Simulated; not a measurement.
# What PBE and r²SCAN cost for MgY5

The system is a crystal of composition MgY5. A run at the r²SCAN level (6 atoms, 9×9×6 k mesh) took 6.7 min, on 1 thread of an Arm Neoverse V1. Every run below took under ten minutes.

Cell: 6 atoms, space group P-62m, edges of 6.191, 6.191 and 5.611 Å, angles of 90°, 90° and 120°, 31.04 Å³ per atom. Single points with forces, stress, bands on a path, DOS, Bader charges and populations, computed with an electronic-structure code. Settings: a 9×9×6 k mesh; no spin polarisation. Each run used 1 thread of an Arm Neoverse V1.
- LDA (plane waves to 420 eV with PAW): 3.6 min; no gap, pressure −3.5 GPa, largest force 0.039 eV/Å
- PBE (plane waves to 420 eV with PAW; also fields on a grid): 3.7 min; no gap, pressure 0.0 GPa, largest force 0.004 eV/Å
- r²SCAN (plane waves to 500 eV with PAW; also fields on a grid): 6.7 min; no gap, pressure 0.5 GPa, largest force 0.090 eV/Å

No ratio to PBE is drawn for r²SCAN, since the runs differ in settings.

The r²SCAN run was launched with `dft run input.yaml --threads 1 --pin off --max-ram 2560MiB --backend cpu --events-out ev --progress --plain --runs-dir out`.

Each time is the wall time of a single run on a shared host, where other jobs can slow it. The program was a development build of December 2026, and later builds may differ in speed. The results hold for the settings shown, and need not be converged.
